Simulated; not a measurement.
# The cost of calculations on TiAl11P12

The system is a supercell of composition TiAl11P12. A run at the HSE06 level (24 atoms, 1×1×1 shifted k mesh) needed 24 s, on one NVIDIA H100 GPU and 4 threads of an AMD EPYC 7R13 (Zen 3). Every run below took under a minute.

Cell: 24 atoms, edges of 7.736, 7.736 and 11.604 Å, angles of 60°, 20.46 Å³ per atom. Single point with forces, populations and analysis of states, computed with an electronic-structure code. Settings: plane waves to 420 eV with PAW; a 1×1×1 shifted k mesh; spin-polarised; symmetry off. HSE06 took 24 s on one NVIDIA H100 GPU and 4 threads of an AMD EPYC 7R13 (Zen 3). Result: largest force 0.447 eV/Å.

At one k point in this cell, the results of HSE06 may be off.

Starting cell: 24 atoms, edges of 7.736, 7.736 and 11.604 Å, angles of 60°, 20.46 Å³ per atom. Its atoms' positions may differ from those above. Relaxation of the atoms, computed with an electronic-structure code. Further output: populations. Settings: plane waves to 420 eV with PAW; a 1×1×1 shifted k mesh; spin-polarised; symmetry off. PBEsol took 9.7 s on one NVIDIA H100 GPU and 4 threads of an AMD EPYC 7R13 (Zen 3). Result: gap 0.27 eV, net moment 1.00 μB.

The HSE06 run was launched with `dft run in.yaml --threads 4 --pin off --max-ram 42750MiB --runs-dir r --events-out ev --progress --plain --backend cuda --devices 0, --max-vram 37GiB`.

Each time is the wall time of a single run on a host shared with other jobs, which makes it rough. Other jobs may have used the GPU too. The times of the program are those of a development build of December 2026. With spin, its times can include a search for a lower state. Gaps lie between the cell's highest filled and lowest empty level on the k mesh. The 1×1×1 mesh is coarse, and a denser one would cost more. The results hold for the settings shown, and need not be converged.
